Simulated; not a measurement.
# How long does CCSD(T) take for C3H14BNO3Si?

C3H14BNO3Si has 23 atoms, and is taken here as neutral and with spin multiplicity 1. A run at the CCSD(T)/def2-TZVPP level finished in 39 s, on one NVIDIA H100 GPU and 4 threads of an AMD EPYC 7R13 (Zen 3).

Neighbour distances include: Si–N 1.77 Å, C–O 1.39 to 1.40 Å, B–O 1.39 to 1.64 Å, B–N 1.60 Å. The geometry comes from a search for a transition state. Single points, computed with an electronic-structure code. Settings: def2-TZVPP. Hardware for each run: one NVIDIA H100 GPU and 4 threads of an AMD EPYC 7R13 (Zen 3).

| Method | Energy (hartree) | Dipole (D) | Wall time | Notes |
| --- | --- | --- | --- | --- |
| PBE-D4 | −717.12694 | 2.11 | 8.1 s | also forces |
| r²SCAN-D4 | −717.52916 | 2.16 | 5.4 s | also forces |
| B3LYP-D4 | −717.85097 | 2.25 | 7.0 s | also forces |
| PBE0-D4 | −717.18524 | 2.23 | 8.4 s | also forces |
| ωB97M-V | −717.58550 | 2.26 | 9.1 s | also forces |
| B2PLYP | −717.32822 | – | 6.0 s |  |
| MP2 | −716.38189 | – | 6.0 s |  |
| CCSD(T) | −716.51912 | – | 39 s |  |

No ratio to PBE-D4 is drawn for the higher levels, because of different settings or a GPU on a shared host.

Each time is the wall time of a single run on a host shared with other jobs, which makes it rough. Other jobs may have used the GPU too. The times of the program are those of a development build of December 2026. Unless noted, its times include a search for a lower state from other starts. Results belong to these settings; their convergence is not shown here.
